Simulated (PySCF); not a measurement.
# The cost of calculations on C4H7ClO

C4H7ClO (SMILES COC=C(C)Cl) has 13 atoms, and is taken here as neutral and with spin multiplicity 1. A run at the PBE0/def2-TZVP level (234 basis functions) took 31 s in PySCF, on 1 thread of an Intel Xeon at 2.5 GHz. Every run below took under a minute.

Neighbour distances: C–Cl 1.75 Å, C–O 1.34 to 1.41 Å, C–C 1.34 to 1.49 Å, C–H 1.09 to 1.10 Å. Single points, computed with PySCF 2.14.0 (with in-house routines). Settings: density fitting; continuum solvent, chloroform. Each one ran with 1 thread of an Intel Xeon at 2.5 GHz.
- TPSS (def2-SVPD, 186 functions): 45 s; energy −691.79690 hartree, HOMO–LUMO gap 4.95 eV, dipole 0.90 D
- PBE0 (def2-TZVP, 234 functions): 31 s; energy −691.70609 hartree, HOMO–LUMO gap 6.93 eV, dipole 0.79 D

No ratio is drawn from the two times, since the runs differ in settings.

Each time is the wall time of a single run on a host shared with other jobs, which makes it rough. Results belong to these settings; their convergence is not shown here.
